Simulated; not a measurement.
# The cost of calculations on RuSn23O48

The system is a supercell of composition RuSn23O48 with a charge of −1 per cell. A run at the r²SCAN level (72 atoms, 1×1×1 k mesh) needed 30 s, on 8 threads of an Intel Xeon Platinum 8488C (Sapphire Rapids). Every run below took under a minute.

Cell: 72 atoms, edges of 9.655, 9.655 and 9.714 Å, angles of 90°, 12.58 Å³ per atom. Single points with forces, computed with an electronic-structure code. Settings: a 1×1×1 k mesh; spin-polarised; total moment held.
- PBE (plane waves to 420 eV with PAW (an earlier set); started from an earlier run): 8.7 s on 8 threads of an Intel Xeon Platinum 8488C (Sapphire Rapids); gap 0.08 eV, largest force 0.007 eV/Å, net moment 3.00 μB
- r²SCAN (plane waves to 500 eV with PAW (an earlier set)): 30 s on 8 threads of an Intel Xeon Platinum 8488C (Sapphire Rapids); gap 0.08 eV, largest force 0.549 eV/Å, net moment 3.00 μB
- r²SCAN (plane waves to 500 eV with PAW (an earlier set)): 6.0 s on one NVIDIA H100 GPU and 4 threads of an AMD EPYC 7R13 (Zen 3); gap 0.08 eV, largest force 0.549 eV/Å, net moment 3.00 μB

No ratio to PBE is drawn for r²SCAN (CPU) or r²SCAN (GPU), since the runs differ in hardware or settings.

The r²SCAN (CPU) run was launched with `dft run input.yaml --threads 8 --pin off --max-ram 19783MiB --backend cpu --events-out ev --progress --plain --runs-dir out`.

Times are wall-clock times, each measured once on a shared host, where other jobs can slow it. Other jobs may have used the GPU too. The times of the program are those of a development build of December 2026. With spin, its times can include a search for a lower state. Gaps lie between the cell's highest filled and lowest empty level on the k mesh. Results belong to these settings; their convergence is not shown here.
